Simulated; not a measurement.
# The cost of calculations on CH5BrGeSi

CH5BrGeSi has 9 atoms, and is taken here with a charge of −1 and with spin multiplicity 2. A run at the B3LYP-D4/def2-TZVPD level (236 basis functions) needed 69 s, on 4 threads of an Arm Neoverse V2. Every run below took under five minutes.

Neighbour distances include: Si–Br 2.21 Å, Ge–Si 2.29 Å, Ge–C 2.02 Å, Si–C 1.86 Å. Single point, run with an electronic-structure code. Settings: def2-mTZVP (128 functions); unrestricted; scalar-relativistic. wPBEh took 8.0 s on 4 threads of an Arm Neoverse V2. Result: energy −5023.45097 hartree.

Another geometry was used too. Neighbour distances include: Si–Br 2.19 Å, Ge–Si 2.18 Å, Ge–C 2.11 Å, Si–C 1.81 Å. The geometry need not be a minimum. Single point with forces, run with an electronic-structure code. Settings: def2-TZVPD (236 functions); unrestricted. B3LYP-D4 took 69 s on 4 threads of an Arm Neoverse V2. Result: energy −4981.86729 hartree.

The B3LYP-D4/def2-TZVPD run was launched with `dft run in.yaml --threads 4 --pin off --events-out ev --progress --plain --max-ram 10444MiB`.

Each time is the wall time of a single run on a shared host, where other jobs can slow it. The program was a development build of December 2026, and later builds may differ in speed. Unless noted, its times include a search for a lower state from other starts. The results hold for the settings shown, and need not be converged.
